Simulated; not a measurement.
How long does PBE0 take for GeSi2H7Cl?

GeSi2H7Cl (SMILES [SiH3][GeH2][SiH2]Cl) has 11 atoms, and is taken here as neutral and with spin multiplicity 3, which need not be its ground state. A run at the PBE0/def2-TZVPD level (249 basis functions) finished in 32 s, on 2 threads of an Intel Xeon Platinum 8375C (Ice Lake). Every run below took under a minute.

Neighbour distances: Ge–Si 2.38 Å, Si–Cl 2.08 Å, Ge–H 1.54 Å, Si–H 1.49 Å. Single point, computed with an electronic-structure code. Settings: def2-TZVPD (249 functions); unrestricted. PBE0 took 32 s on 2 threads of an Intel Xeon Platinum 8375C (Ice Lake). Result: energy −3119.61781 hartree.

Another geometry was used too. Neighbour distances: Ge–Si 2.34 Å, Si–Cl 2.01 Å, Ge–H 1.51 Å, Si–H 1.46 Å. Single point, run with an electronic-structure code. Settings: def2-SVP (121 functions); unrestricted; no search from other starts. r²SCAN-D4 took 10 s on 2 threads of an Intel Xeon at 2.5 GHz (Skylake/Cascade Lake). Result: energy −3119.56011 hartree.

The PBE0/def2-TZVPD run was launched with:
    dft run input.yaml --threads 2 --pin off --max-ram 4350MiB --events-out events.jsonl --progress --plain --runs-dir runs

Times are wall-clock times, each measured once on a shared host, where other jobs can slow it. The times of the program are those of a development build of December 2026. Unless noted, its times include a search for a lower state from other starts. Results belong to these settings; their convergence is not shown here.
